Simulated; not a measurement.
Timings for Ta16AlN16: LDA, r²SCAN and more

The system is a supercell of composition Ta16AlN16. A run at the r²SCAN level (33 atoms, 3×3×3 k mesh) needed 29 s, on 8 threads of an Intel Xeon Platinum 8259CL (Cascade Lake). Every run below took under a minute.

Cell: 33 atoms, edges of 7.648 Å, angles of 109.5°, 10.44 Å³ per atom. Single points with forces, run with an electronic-structure code. Settings: a 3×3×3 k mesh; no spin polarisation. Each run used 8 threads of an Intel Xeon Platinum 8259CL (Cascade Lake).

Method  Basis                         Gap (eV)  Largest force (eV/Å)  Wall time
LDA     PAW (an earlier set), 420 eV  none      0.211                 15 s
PBEsol  PAW (an earlier set), 420 eV  none      0.115                 14 s
r²SCAN  PAW (an earlier set), 500 eV  none      0.440                 29 s

No ratio to LDA is drawn for r²SCAN, since the runs differ in settings.

The r²SCAN run was launched with:
    dft run input.yaml --threads 8 --pin off --max-ram 19783MiB --backend cpu --events-out ev --progress --plain --runs-dir out

Times are wall-clock times, each measured once on a shared host, where other jobs can slow it. The times of the program are those of a development build of December 2026. Results belong to these settings; their convergence is not shown here.
